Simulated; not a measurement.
# Timings for V2O7: PBE, RPA@PBE and more

V2O7 has 9 atoms, and is taken here with a charge of −4 and with spin multiplicity 1. A run at the RPA@PBE/def2-SVPD level (229 basis functions) finished in 22 s, on 4 threads of an Arm Neoverse N1, building on an earlier run. Every run below took under a minute.

Neighbour distances: V–V 3.73 Å, V–O 1.70 to 1.86 Å. Single points, run with an electronic-structure code. Hardware for each run: 4 threads of an Arm Neoverse N1.

| Method | Basis | Energy (hartree) | Correlation energy (hartree) | HOMO–LUMO gap (eV) | Wall time | Notes |
| --- | --- | --- | --- | --- | --- | --- |
| PBE-D4 | def2-SVPD (229 functions) | −2412.93873 | – | 1.22 | 7.5 s | no search from other starts; started from an earlier run |
| r²SCAN-D4 | def2-TZVPD (376 functions) | −2414.39192 | – | 0.36 | 32 s | no search from other starts; started from an earlier run |
| HF | STO-3G (71 functions) | −2382.01947 | – | 15.04 | 2.0 s | no search from other starts |
| HSE06-D3(BJ) | def2-TZVPP (345 functions) | −2413.55371 | – | – | 31 s | also forces |
| PBE0-D4 | def2-SVPD (229 functions) | −2412.79016 | – | 3.02 | 14 s | no search from other starts; started from an earlier run |
| PBE-QIDH | def2-TZVPD (376 functions) | −2413.29456 | – | – | 52 s | 17 frozen orbitals; no search from other starts; started from an earlier run |
| MP2 | def2-SVPD (229 functions) | −2411.07165 | −2.54469 | – | 14 s | 17 frozen orbitals; no search from other starts; started from an earlier run |
| RPA@PBE | def2-SVPD (229 functions) | −2411.74265 | −3.44137 | – | 22 s | 17 frozen orbitals; no search from other starts; started from an earlier run |

No ratio to PBE-D4/def2-SVPD is drawn for the higher levels, because of different settings or a start from an earlier run. The highest filled level lies above zero in at least one run, where the extra charge is then held only by the finite basis.

The RPA@PBE/def2-SVPD run was launched with `dft run in.yaml --threads 4 --pin off --events-out ev --progress --plain --max-ram 4787MiB`.

Times are wall-clock times, each measured once on a shared host, where other jobs can slow it. The program was a development build of December 2026, and later builds may differ in speed. Unless noted, its times include a search for a lower state from other starts. Results belong to these settings; their convergence is not shown here.
